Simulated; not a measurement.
C6H5PS: results and run times by method

C6H5PS (SMILES C#Cc1pcc(C)s1) has 13 atoms, and is taken here as neutral and with spin multiplicity 1. A run at the CCSD(T)/def2-SVP level (145 basis functions) took 27 s, on 4 threads of an Arm Neoverse V1. Every run below took under a minute.

Neighbour distances: C–S 1.73 to 1.74 Å, C–P 1.74 to 1.77 Å, C–C 1.22 to 1.50 Å, C–H 1.07 to 1.10 Å. Single points, computed with an electronic-structure code. Each run used 4 threads of an Arm Neoverse V1.

Method   Basis                       Energy (hartree)  Correlation energy (hartree)  Wall time  Notes
MP2      def2-TZVPP (340 functions)  −969.67573        −1.27169                      11 s       16 frozen orbitals
CCSD(T)  def2-SVP (145 functions)    −969.02359        −1.13271                      27 s       16 frozen orbitals

No ratio is drawn from the two times, since the runs differ in settings.

Another geometry was used too. Neighbour distances: C–S 1.73 to 1.74 Å, C–P 1.72 to 1.76 Å, C–C 1.20 to 1.49 Å, C–H 1.05 to 1.09 Å. Single point, computed with an electronic-structure code. Settings: def2-SVP (145 functions); no search from other starts. r²SCAN-D4 took 2.0 s on 4 threads of an Arm Neoverse V1. Result: energy −970.52933 hartree.

The CCSD(T)/def2-SVP run was launched with:
    dft run input.yaml --threads 4 --pin off --max-ram 7830MiB --events-out events.jsonl --progress --plain --runs-dir runs

Each time is the wall time of a single run on a host shared with other jobs, which makes it rough. The program was a development build of December 2026, and later builds may differ in speed. Unless noted, its times include a search for a lower state from other starts. The results hold for the settings shown, and need not be converged.
